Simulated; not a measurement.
C4H10BO2: results and run times by method

C4H10BO2 has 17 atoms, and is taken here as neutral and with spin multiplicity 2. A run at the CCSD(T)/def2-TZVPP level needed 29 s, on one NVIDIA H100 GPU and 4 threads of an AMD EPYC 7R13 (Zen 3). Every run below took under a minute.

Neighbour distances: C–O 1.41 to 1.42 Å, B–O 1.34 to 1.35 Å, C–C 1.51 Å, C–H 1.10 Å. Single points, computed with an electronic-structure code. Settings: def2-TZVPP; unrestricted. Hardware for each run: one NVIDIA H100 GPU and 4 threads of an AMD EPYC 7R13 (Zen 3).

Method     Energy (hartree)  Dipole (D)  Wall time  Notes
LDA        −331.03557        2.05        9.4 s      also forces
PBE-D4     −333.47614        1.96        5.1 s      also forces
B97M-V     −333.85692        1.90        7.9 s      also forces
r²SCAN-D4  −333.70599        1.94        8.0 s      also forces
B3LYP-D4   −333.92389        1.93        6.9 s      also forces
PBE0-D4    −333.50800        1.94        5.5 s      also forces
ωB97M-V    −333.73975        1.97        14 s       also forces
B2PLYP     −333.61539        –           9.8 s
MP2        −333.10880        –           6.3 s
CCSD(T)    −333.21376        –           29 s

No ratio to PBE-D4 is drawn for the higher levels, because of different settings or searches for a lower state.

Times are wall-clock times, each measured once on a shared host, where other jobs can slow it. Other jobs may have used the GPU too. The program was a development build of December 2026, and later builds may differ in speed. Unless noted, its times include a search for a lower state from other starts. The results hold for the settings shown, and need not be converged.
